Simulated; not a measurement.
Li6Al2: results and run times by method

Li6Al2 has 8 atoms, and is taken here as neutral and with spin multiplicity 1. A run at the CCSD(T)/def2-TZVPP level (198 basis functions) took 18 s, on 4 threads of an Intel Xeon 6975P-C (Granite Rapids), building on an earlier run. Every run below took under a minute.

Neighbour distances: Al–Al 2.68 Å, Li–Al 2.64 to 2.72 Å, Li–Li 2.79 to 3.00 Å. Single points, computed with an electronic-structure code. Settings: no search from other starts. Each run used 4 threads of an Intel Xeon 6975P-C (Granite Rapids).

Method     Basis                       Energy (hartree)  Correlation energy (hartree)  HOMO–LUMO gap (eV)  Wall time  Notes
PBE-D4     def2-TZVP (158 functions)   −529.61624        –                             0.38                0.95 s     started from an earlier run
B97M-V     def2-TZVP (158 functions)   −530.03728        –                             0.46                3.4 s      started from an earlier run
r²SCAN-D4  def2-TZVP (158 functions)   −529.92395        –                             0.50                1.9 s      started from an earlier run
HF         STO-3G (48 functions)       −522.18262        –                             4.76                0.15 s
BHLYP-D4   def2-TZVP (158 functions)   −529.97125        –                             2.28                1.1 s      started from an earlier run
HSE06-D4   def2-TZVP (158 functions)   −529.65965        –                             0.68                1.1 s      started from an earlier run
PBE0-D4    def2-TZVP (158 functions)   −529.67584        –                             1.33                1.1 s      started from an earlier run
B2PLYP     def2-TZVP (158 functions)   −529.71529        –                             –                   1.9 s      10 frozen orbitals; started from an earlier run
MP2        def2-TZVP (158 functions)   −528.94987        −0.44674                      –                   1.2 s      10 frozen orbitals; started from an earlier run
RPA@PBE    def2-TZVP (158 functions)   −529.32671        −0.86277                      –                   3.0 s      10 frozen orbitals; started from an earlier run
CCSD(T)    def2-TZVPP (198 functions)  −529.03251        −0.52768                      –                   18 s       10 frozen orbitals; started from an earlier run

No ratio to PBE-D4/def2-TZVP is drawn for the higher levels, because of different settings or a start from an earlier run.

The CCSD(T)/def2-TZVPP run was launched with:
    dft run in.yaml --threads 4 --pin off --events-out ev --progress --plain --max-ram 3916MiB

Times are wall-clock times, each measured once on a shared host, where other jobs can slow it. The program was a development build of December 2026, and later builds may differ in speed. The results hold for the settings shown, and need not be converged.
